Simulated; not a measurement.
# Timings for CH6AsNO: PBE and PBE0

CH6AsNO has 10 atoms, and is taken here as neutral and with spin multiplicity 1. A geometry optimisation at the PBE0-D4/def2-SVPD level (149 basis functions) took 2.0 min, on 1 thread of an Arm Neoverse V1. Every run below took under five minutes.

Neighbour distances at the start include: C–O 1.23 Å, C–N 1.36 Å, As–H 1.53 to 1.54 Å, N–H 1.02 Å. No bond of normal length joins CH3NO and AsH3, which come within 2.76 Å. Geometry optimisations, run with an electronic-structure code. Settings: def2-SVPD (149 functions). Each run used 1 thread of an Arm Neoverse V1.

| Method | Energy (hartree) | Dipole (D) | Wall time |
| --- | --- | --- | --- |
| PBE-D4 | −2406.64877 | 3.37 | 44 s |
| PBE0-D4 | −2406.71545 | 3.38 | 2.0 min |

No cost ratio is given, because of possibly different numbers of steps.

The PBE0-D4 run was launched with `dft run input.yaml --threads 1 --pin off --max-ram 2560MiB --backend cpu --events-out ev --progress --plain --runs-dir out`.

Times are wall-clock times, each measured once on a shared host, where other jobs can slow it. The program was a development build of December 2026, and later builds may differ in speed. Unless noted, its times include a search for a lower state from other starts. The results hold for the settings shown, and need not be converged.
